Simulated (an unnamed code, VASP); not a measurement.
# LiGeN: results and run times by method

The system is a periodic cell of composition LiGeN. A relaxation of cell and atoms at the r²SCAN+rVV10 level (6 atoms, 6×6×4 k mesh) finished in 2.1 h in VASP, with 1 MPI rank on an Intel Xeon.

Starting cell: 6 atoms, edges of 3.627, 3.658 and 6.612 Å, angles of 90°, 14.62 Å³ per atom. Relaxation of cell and atoms, computed with VASP 6.6.1. Settings: plane waves to 830 eV with PAW (Ge_d, Li_sv, N); a 6×6×4 k mesh; no spin polarisation. r²SCAN+rVV10 took 2.1 h with 1 MPI rank on an Intel Xeon. Result: relaxed volume 14.61 Å³/atom, no gap.

The time of r²SCAN+rVV10 includes a first relaxation with PBE, which took 63 min.

Starting cell: 6 atoms, space group Pmmn, edges of 2.942, 3.389 and 7.423 Å, angles of 90°, 12.34 Å³ per atom. Relaxation of cell and atoms, run with the unnamed code. Settings: plane waves to 420 eV with PAW; an 8×6×4 k mesh; no spin polarisation; PBEsol. Result: relaxed volume 14.62 Å³/atom, no gap.

Each step of the r²SCAN+rVV10 run was launched with `mpirun -np 1 vasp_std > vasp.out`.

Times are wall-clock times, each measured once on a shared host, where other jobs can slow it. The unnamed code was a development build of December 2026. Results belong to these settings; their convergence is not shown here.
